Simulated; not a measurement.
How long does CCSD(T) take for InSiNH5Cl?

InSiNH5Cl has 9 atoms, and is taken here as neutral and with spin multiplicity 1. A run at the CCSD(T)/def2-TZVPP level (235 basis functions) finished in 3.7 min, on 4 threads of an Arm Neoverse N1. Every run below took under five minutes.

Neighbour distances include: In–N 2.14 Å, Si–N 1.71 Å, Cl–H 1.29 Å, Si–H 1.49 to 1.50 Å. No bond of normal length joins InSiNH4 and HCl, which come within 2.04 Å. The geometry comes from a search for a transition state. Single points, computed with an electronic-structure code. Settings: core potential. Hardware for each run: 4 threads of an Arm Neoverse N1.

Method     Basis                       Energy (hartree)  Correlation energy (hartree)  HOMO–LUMO gap (eV)  Wall time  Notes
BLYP-D4    def2-TZVPP (235 functions)  −997.63754        –                             –                   3.5 s
PBE-D4     def2-TZVPP (235 functions)  −997.28310        –                             –                   3.3 s
B97M-V     def2-TZVPP (235 functions)  −997.48366        –                             –                   15 s
r²SCAN-D4  def2-TZVPP (235 functions)  −997.66563        –                             –                   7.5 s
B3LYP-D4   def2-TZVPP (235 functions)  −997.81339        –                             –                   4.7 s
PBE0-D4    def2-TZVPP (235 functions)  −997.34797        –                             5.00                5.5 s
ωB97M-V    def2-TZVPP (235 functions)  −997.55516        –                             –                   15 s
B2PLYP     def2-TZVPP (235 functions)  −997.17688        –                             –                   9.5 s      15 frozen orbitals
MP2        def2-QZVPP (429 functions)  −996.18660        −1.06060                      –                   30 s       15 frozen orbitals
RPA@PBE    def2-TZVPP (235 functions)  −996.36343        −1.32387                      –                   9.0 s      15 frozen orbitals
CCSD(T)    def2-TZVPP (235 functions)  −995.99451        −0.89469                      –                   3.7 min    15 frozen orbitals

On like hardware and at like settings, B2PLYP/def2-TZVPP took about 2.9 times as long as PBE-D4/def2-TZVPP, RPA@PBE/def2-TZVPP about 2.8 times and CCSD(T)/def2-TZVPP about 67 times. No ratio to PBE-D4/def2-TZVPP is drawn for MP2/def2-QZVPP, since the runs differ in settings.

The CCSD(T)/def2-TZVPP run was launched with:
    dft run in.yaml --threads 4 --pin off --events-out ev --progress --plain --max-ram 9574MiB

Times are wall-clock times, each measured once on a host shared with other jobs, which makes it rough. The times of the program are those of a development build of December 2026. Unless noted, its times include a search for a lower state from other starts. Results belong to these settings; their convergence is not shown here.
